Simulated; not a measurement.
# PoF2: results and run times by method

The system is a crystal of composition PoF2. A run at the HSE06 level (3 atoms, 6×6×4 k mesh) needed 3.1 min, on 2 threads of an Arm Neoverse N1. Every run below took under five minutes.

Cell: 3 atoms, space group P6/mmm, edges of 4.177, 4.177 and 5.295 Å, angles of 90°, 90° and 120°, 26.67 Å³ per atom. Single points with forces, stress, populations and fields on a grid, computed with an electronic-structure code. Settings: plane waves to 600 eV with PAW; no spin polarisation. Each run used 2 threads of an Arm Neoverse N1.

| Method | k mesh | Gap (eV) | Pressure (GPa) | Wall time | Notes |
| --- | --- | --- | --- | --- | --- |
| PBE | 10×10×6 | 0.75 | 0.0 | 67 s | also bands on a path, DOS and Bader charges |
| r²SCAN | 10×10×6 | 1.16 | −1.9 | 34 s |  |
| HSE06 | 6×6×4 | 1.92 | −2.1 | 3.1 min |  |

No ratio to PBE is drawn for r²SCAN or HSE06, since the runs differ in settings. The gap is 0.41 eV wider with r²SCAN than with PBE.

The HSE06 run was launched with `dft run input.yaml --threads 2 --pin off --max-ram 3072MiB --backend cpu --events-out ev --progress --plain --runs-dir out`.

Times are wall-clock times, each measured once on a host shared with other jobs, which makes it rough. The program was a development build of December 2026, and later builds may differ in speed. Gaps are read on the k mesh, which can miss the band edges. Results belong to these settings; their convergence is not shown here.
